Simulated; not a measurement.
# C3H5GeN at 3 levels of theory: results, times and hardware

C3H5GeN (SMILES C=[C]([GeH3])C#N) has 10 atoms, and is taken here as neutral and with spin multiplicity 1. A run at the CCSD(T)/def2-SVP level (113 basis functions) needed 14 s, on 2 threads of an Intel Xeon Platinum 8259CL (Cascade Lake).

Neighbour distances include: Ge–C 1.97 Å, C–N 1.16 Å, C–C 1.35 to 1.43 Å, Ge–H 1.54 Å. Single points, computed with an electronic-structure code. Hardware for each run: 2 threads of an Intel Xeon Platinum 8259CL (Cascade Lake).
- MP2 (def2-TZVPP, 242 functions; 13 frozen orbitals): 9.0 s; energy −2247.27166 hartree, correlation energy −0.91693 hartree
- CCSD(T) (def2-SVP, 113 functions; 13 frozen orbitals): 14 s; energy −2246.73427 hartree, correlation energy −0.83785 hartree

No ratio is drawn from the two times, since the runs differ in settings.

Another geometry was used too. Neighbour distances include: Ge–C 1.97 Å, C–N 1.15 Å, C–C 1.33 to 1.41 Å, Ge–H 1.49 Å. Single point, computed with an electronic-structure code. Settings: def2-SVP (113 functions); no search from other starts. r²SCAN-D4 took 2.0 s on 2 threads of an Intel Xeon Platinum 8259CL (Cascade Lake). Result: energy −2248.52524 hartree, HOMO–LUMO gap 4.81 eV.

The CCSD(T)/def2-SVP run was launched with `dft run input.yaml --threads 2 --pin off --max-ram 5220MiB --events-out events.jsonl --progress --plain --runs-dir runs`.

Each time is the wall time of a single run on a host shared with other jobs, which makes it rough. The program was a development build of December 2026, and later builds may differ in speed. Unless noted, its times include a search for a lower state from other starts. The results hold for the settings shown, and need not be converged.
